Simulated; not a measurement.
# InSi2H4: results and run times by method

InSi2H4 (SMILES [SiH3][SiH][In]) has 7 atoms, and is taken here as neutral and with spin multiplicity 2. A run at the CCSD(T)/def2-SVP level (82 basis functions) finished in 9.3 s, on 1 thread of an AMD EPYC 9R45 (Zen 5).

Neighbour distances: In–Si 2.77 Å, Si–Si 2.37 Å, Si–H 1.51 to 1.52 Å. Single points, run with an electronic-structure code. Settings: unrestricted; core potential. Hardware for each run: 1 thread of an AMD EPYC 9R45 (Zen 5).

| Method | Basis | Energy (hartree) | Correlation energy (hartree) | Dipole (D) | Wall time | Notes |
| --- | --- | --- | --- | --- | --- | --- |
| PBE0 | def2-TZVPD (178 functions) | −771.26426 | – | 2.91 | 9.6 s | also forces |
| MP2 | def2-TZVPP (190 functions) | −769.89751 | −0.49487 | – | 9.3 s | 14 frozen orbitals |
| CCSD(T) | def2-SVP (82 functions) | −769.50845 | −0.31253 | – | 9.3 s | 14 frozen orbitals |

No ratio to PBE0/def2-TZVPD is drawn for MP2/def2-TZVPP or CCSD(T)/def2-SVP, since the runs differ in settings.

Another geometry was used too. Neighbour distances: In–Si 2.69 Å, Si–Si 2.30 Å, Si–H 1.47 to 1.54 Å. Single point, run with an electronic-structure code. Settings: def2-SVP (82 functions); unrestricted; no search from other starts; core potential. r²SCAN-D4 took 2.2 s on 1 thread of an AMD EPYC 9R45 (Zen 5). Result: energy −771.31627 hartree.

The CCSD(T)/def2-SVP run was launched with `dft run input.yaml --threads 1 --pin off --max-ram 2610MiB --events-out events.jsonl --progress --plain --runs-dir runs`.

Times are wall-clock times, each measured once on a shared host, where other jobs can slow it. The times of the program are those of a development build of December 2026. Unless noted, its times include a search for a lower state from other starts. Results belong to these settings; their convergence is not shown here.
